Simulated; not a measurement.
# Timings for PtBr4: PBE, PBE0 and more

PtBr4 (SMILES [Br][Pt-2]([Br])([Br])[Br]) has 5 atoms, and is taken here with a charge of −2 and with spin multiplicity 1. A run at the PBE0-D4/def2-SVPD level (199 basis functions) needed 11 s, on 8 threads of an Intel Xeon at 2.5 GHz (Skylake/Cascade Lake). Every run below took under a minute.

Neighbour distances: Pt–Br 2.47 Å. Single points, run with an electronic-structure code. Settings: core potential. Each run used 8 threads of an Intel Xeon at 2.5 GHz (Skylake/Cascade Lake).

| Method | Basis | Energy (hartree) | Wall time | Notes |
| --- | --- | --- | --- | --- |
| LDA | def2-TZVPPD | −10401.86216 | 12 s |  |
| PBE-D4 | def2-TZVPPD | −10414.74438 | 20 s |  |
| r²SCAN-D4 | def2-TZVPPD | −10416.23415 | 13 s |  |
| B3LYP-D4 | def2-TZVPPD | −10416.40210 | 16 s |  |
| PBE0-D4 | def2-SVPD (199 functions) | −10413.79329 | 11 s |  |
| ωB97M-V | def2-TZVPPD | −10415.57154 | 34 s |  |
| B2PLYP | def2-TZVPPD | −10414.56258 | 23 s | 36 frozen orbitals |

With matching settings and hardware, r²SCAN-D4/def2-TZVPPD took about 0.66 times as long as PBE-D4/def2-TZVPPD, ωB97M-V/def2-TZVPPD about 1.7 times and B2PLYP/def2-TZVPPD about 1.2 times. A ratio under one can come from fewer iterations or a quieter host. No ratio to PBE-D4/def2-TZVPPD is drawn for PBE0-D4/def2-SVPD, since the runs differ in settings.

The PBE0-D4/def2-SVPD run was launched with `dft run input.yaml --threads 8 --pin off --max-ram 22528MiB --backend cpu --events-out ev --progress --plain --runs-dir out`.

Each time is the wall time of a single run on a shared host, where other jobs can slow it. The program was a development build of December 2026, and later builds may differ in speed. Unless noted, its times include a search for a lower state from other starts. The results hold for the settings shown, and need not be converged.
